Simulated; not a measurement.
# The cost of calculations on Ca2CoO3

The system is a crystal of composition Ca2CoO3. A run at the r²SCAN level (12 atoms, 3×5×2 k mesh) finished in 2.3 min, on 2 threads of an Intel Xeon 6975P-C (Granite Rapids), building on an earlier run.

Starting cell: 6 atoms, space group Cm, edges of 3.322, 3.322 and 10.844 Å, angles of 95.9°, 95.9° and 86.6°, 19.71 Å³ per atom. Relaxation of cell and atoms, computed with an electronic-structure code. Further output: populations. Settings: plane waves to 420 eV with PAW; a 6×6×2 k mesh; spin-polarised. PBE-D3(BJ) took 10 min on 1 thread of an Arm Neoverse V2. Result: relaxed volume 12.38 Å³/atom, gap 0.23 eV, net moment 3.00 μB.

Another cell: 12 atoms, space group Cm, edges of 6.692, 3.346 and 10.922 Å, angles of 84.1°, 84.1° and 86.6°, 20.14 Å³ per atom. Single point with forces, stress, DOS, Bader charges, populations and fields on a grid, computed with an electronic-structure code. Settings: plane waves to 500 eV with PAW; a 3×5×2 k mesh; spin-polarised; started from an earlier run. r²SCAN took 2.3 min on 2 threads of an Intel Xeon 6975P-C (Granite Rapids). Result: no gap, pressure −6.2 GPa, net moment 6.79 μB.

The r²SCAN run was launched with `dft run input.yaml --threads 2 --pin off --max-ram 5120MiB --backend cpu --events-out ev --progress --plain --runs-dir out`.

Times are wall-clock times, each measured once on a host shared with other jobs, which makes it rough. The times of the program are those of a development build of December 2026. With spin, its times can include a search for a lower state. Gaps are read on the k mesh, which can miss the band edges. Some runs may not have reached the lowest state. Results belong to these settings; their convergence is not shown here.
